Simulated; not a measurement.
# The cost of calculations on C6H11F6N2P

C6H11F6N2P (SMILES CCn1cc[n+](C)c1.F[P-](F)(F)(F)(F)F) has 26 atoms, and is taken here as neutral and with spin multiplicity 3, which need not be its ground state. A run at the PBE0-D4/def2-SVP level (269 basis functions) needed 18 s, on 4 threads of an Intel Xeon 6975P-C (Granite Rapids). Every run below took under a minute.

Neighbour distances: P–F 1.61 to 1.67 Å, C–N 1.34 to 1.47 Å, C–C 1.37 to 1.52 Å, C–H 1.09 to 1.10 Å. No bond of normal length joins C6H11N2 and PF6, which come within 2.19 Å. Single points, run with an electronic-structure code. Settings: def2-SVP (269 functions); unrestricted; no search from other starts. Each run used 4 threads of an Intel Xeon 6975P-C (Granite Rapids).

| Method | Energy (hartree) | Wall time | Notes |
| --- | --- | --- | --- |
| PBE-D4 | −1283.22725 | 17 s | started from an earlier run |
| PBE0-D4 | −1283.29442 | 18 s |  |

No ratio is drawn from the two times, since the runs differ in settings.

The PBE0-D4 run was launched with `dft run in.yaml --threads 4 --pin off --events-out ev --progress --plain --max-ram 6963MiB`.

Times are wall-clock times, each measured once on a host shared with other jobs, which makes it rough. The program was a development build of December 2026, and later builds may differ in speed. Results belong to these settings; their convergence is not shown here.
